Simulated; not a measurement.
# CH4BSi at 6 levels of theory: results, times and hardware

CH4BSi has 7 atoms, and is taken here as neutral and with spin multiplicity 2. A run at the CCSD(T)/def2-TZVPP level (160 basis functions) finished in 55 s, on 2 threads of an Arm Neoverse V2. Every run below took under a minute.

Neighbour distances include: B–Si 1.85 Å, B–C 1.54 Å, Si–H 1.74 Å, C–H 1.09 to 1.10 Å. Single points, computed with an electronic-structure code. Settings: def2-TZVPP (160 functions); unrestricted. Each one ran with 2 threads of an Arm Neoverse V2.

| Method | Energy (hartree) | Correlation energy (hartree) | Wall time | Notes |
| --- | --- | --- | --- | --- |
| PBE-D4 | −354.54710 | – | 3.9 s |  |
| r²SCAN-D4 | −354.72174 | – | 8.0 s |  |
| B3LYP-D4 | −354.82660 | – | 4.2 s |  |
| PBE0-D4 | −354.58572 | – | 4.2 s |  |
| ωB97M-V | −354.72889 | – | 13 s |  |
| CCSD(T) | −354.17938 | −0.42543 | 55 s | 7 frozen orbitals |

No ratio to PBE-D4 is drawn for the higher levels, because of different settings or searches for a lower state.

The CCSD(T) run was launched with `dft run in.yaml --threads 2 --pin off --events-out ev --progress --plain --max-ram 4352MiB`.

Each time is the wall time of a single run on a shared host, where other jobs can slow it. The program was a development build of December 2026, and later builds may differ in speed. Unless noted, its times include a search for a lower state from other starts. The results hold for the settings shown, and need not be converged.
